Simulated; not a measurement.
Timings for C3Si: PBE, MP2 and more

C3Si (SMILES [C]1[C]2[C][Si]12) has 4 atoms, and is taken here as neutral and with spin multiplicity 1. A geometry optimisation at the MP2/def2-TZVPP level (135 basis functions) finished in 15 s, on 2 threads of an Arm Neoverse V2.

Neighbour distances at the start: Si–C 1.89 to 2.03 Å, C–C 1.34 Å. Geometry optimisations, computed with an electronic-structure code.

Method     Basis                       Energy (hartree)  Correlation energy (hartree)  Dipole (D)  Wall time  Hardware                                                 Notes
PBE-D4     def2-TZVPP (135 functions)  −403.31380        –                             2.12        54 s       2 threads, Intel Xeon at 2.5 GHz (Skylake/Cascade Lake)
r²SCAN-D4  def2-TZVPP (135 functions)  −403.50121        –                             1.97        32 s       2 threads, Intel Xeon at 2.5 GHz (Skylake/Cascade Lake)
B3LYP-D4   def2-TZVPP (135 functions)  −403.62479        –                             2.22        24 s       2 threads, Intel Xeon at 2.5 GHz (Skylake/Cascade Lake)
B2PLYP     def2-TZVPP (135 functions)  −403.38558        –                             –           70 s       2 threads, Intel Xeon at 2.5 GHz (Skylake/Cascade Lake)  8 frozen orbitals
MP2        def2-TZVPP (135 functions)  −402.84569        −0.50560                      –           15 s       2 threads, Arm Neoverse V2                               8 frozen orbitals
CCSD(T)    cc-pV(T+d)Z                 −402.90495        −0.56264                      –           73 s       4 threads, Arm Neoverse V2                               8 frozen orbitals

No ratio to PBE-D4/def2-TZVPP is drawn for the higher levels, because of different hardware or settings or possibly different numbers of steps.

The MP2/def2-TZVPP run was launched with:
    dft run input.yaml --threads 2 --pin off --max-ram 5120MiB --backend cpu --events-out ev --progress --plain --runs-dir out

Each time is the wall time of a single run on a host shared with other jobs, which makes it rough. The program was a development build of December 2026, and later builds may differ in speed. Unless noted, its times include a search for a lower state from other starts. Results belong to these settings; their convergence is not shown here.
